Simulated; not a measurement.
# What HF and r²SCAN cost for Si3HCl

Si3HCl (SMILES [Si]=[Si]=[SiH]Cl) has 5 atoms, and is taken here as neutral and with spin multiplicity 3, which need not be its ground state. A run at the r²SCAN-D4/def2-SVP level (77 basis functions) took 16 s, on 1 thread of an AMD EPYC (Zen 3).

Neighbour distances: Si–Cl 2.16 Å, Si–Si 2.18 to 2.22 Å, Si–H 1.48 Å. Single points, computed with an electronic-structure code. Settings: unrestricted. Each one ran with 1 thread of an AMD EPYC (Zen 3).

| Method | Basis | Energy (hartree) | Wall time | Notes |
| --- | --- | --- | --- | --- |
| r²SCAN-D4 | def2-SVP (77 functions) | −1328.64666 | 16 s | no search from other starts |
| HF | STO-3G (37 functions) | −1311.80946 | 12 s |  |

No cost ratio is given, since the runs differ in settings. ⟨S²⟩ of the unrestricted determinant reaches 2.53, against 2.00 for a pure spin state.

The r²SCAN-D4/def2-SVP run was launched with `dft run input.yaml --threads 1 --pin off --max-ram 2610MiB --events-out events.jsonl --progress --plain --runs-dir runs`.

Times are wall-clock times, each measured once on a host shared with other jobs, which makes it rough. The program was a development build of December 2026, and later builds may differ in speed. Unless noted, its times include a search for a lower state from other starts. The results hold for the settings shown, and need not be converged.
